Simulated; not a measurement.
# The cost of calculations on CH6AlMgSi

CH6AlMgSi has 10 atoms, and is taken here as neutral and with spin multiplicity 2. A run at the r²SCAN-D4/def2-SVP level (98 basis functions) needed 10 s, on 2 threads of an Intel Xeon at 2.5 GHz (Skylake/Cascade Lake). Every run below took under a minute.

Neighbour distances include: Mg–Si 2.70 Å, Mg–Al 2.55 Å, Si–C 1.93 Å, Al–C 1.99 Å. Single points, computed with an electronic-structure code. Settings: unrestricted. Each run used 2 threads of an Intel Xeon at 2.5 GHz (Skylake/Cascade Lake).

| Method | Basis | Energy (hartree) | Wall time | Notes |
| --- | --- | --- | --- | --- |
| r²SCAN-D4 | def2-SVP (98 functions) | −773.26290 | 10 s | no search from other starts |
| HF | STO-3G (38 functions) | −762.50332 | 1.7 s |  |

No cost ratio is given, since the runs differ in settings.

The r²SCAN-D4/def2-SVP run was launched with `dft run input.yaml --threads 2 --pin off --max-ram 4350MiB --events-out events.jsonl --progress --plain --runs-dir runs`.

Times are wall-clock times, each measured once on a shared host, where other jobs can slow it. The program was a development build of December 2026, and later builds may differ in speed. Unless noted, its times include a search for a lower state from other starts. The results hold for the settings shown, and need not be converged.
